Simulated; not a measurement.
CH2FNOSi at 11 levels of theory: results, times and hardware

CH2FNOSi has 7 atoms, and is taken here as neutral and with spin multiplicity 1. A run at the CCSD(T)/def2-TZVPP level (194 basis functions) needed 64 s, on 2 threads of an Arm Neoverse V2. Every run below took under five minutes.

Neighbour distances include: Si–O 1.74 Å, Si–N 1.75 Å, Si–C 2.02 Å, C–F 1.30 Å. Single points, computed with an electronic-structure code. Each run used 2 threads of an Arm Neoverse V2.

Method     Basis                       Energy (hartree)  Correlation energy (hartree)  HOMO–LUMO gap (eV)  Dipole (D)  Wall time  Notes
LDA        def2-TZVPP (194 functions)  −555.65461        –                             5.24                –           1.1 s
BLYP-D4    def2-TZVPP (194 functions)  −558.72655        –                             5.33                –           1.8 s
B97M-V     def2-TZVPP (194 functions)  −558.61947        –                             6.03                –           7.5 s
r²SCAN-D4  def2-TZVPP (194 functions)  −558.60933        –                             6.07                2.46        4.4 s      also forces
BHLYP-D4   def2-TZVPP (194 functions)  −558.63631        –                             9.96                –           2.5 s
HSE06-D4   def2-TZVPP (194 functions)  −558.34250        –                             7.03                –           2.6 s
PBE0-D4    def2-TZVPP (194 functions)  −558.36086        –                             7.81                –           2.5 s
PBE-QIDH   def2-TZVPP (194 functions)  −558.23371        –                             –                   –           4.5 s      9 frozen orbitals
MP2        def2-QZVPP (358 functions)  −557.89399        −1.01212                      –                   –           13 s       9 frozen orbitals
RPA@PBE    def2-TZVPP (194 functions)  −558.24454        −1.45277                      –                   –           4.1 s      9 frozen orbitals
CCSD(T)    def2-TZVPP (194 functions)  −557.84896        −0.98849                      –                   –           64 s       9 frozen orbitals

With matching settings and hardware, PBE-QIDH/def2-TZVPP took about 4.1 times as long as LDA/def2-TZVPP, RPA@PBE/def2-TZVPP about 3.7 times and CCSD(T)/def2-TZVPP about 58 times. No ratio to LDA/def2-TZVPP is drawn for r²SCAN-D4/def2-TZVPP or MP2/def2-QZVPP, since the runs differ in settings.

The CCSD(T)/def2-TZVPP run was launched with:
    dft run in.yaml --threads 2 --pin off --events-out ev --progress --plain --max-ram 4352MiB

Times are wall-clock times, each measured once on a host shared with other jobs, which makes it rough. The times of the program are those of a development build of December 2026. Unless noted, its times include a search for a lower state from other starts. The results hold for the settings shown, and need not be converged.
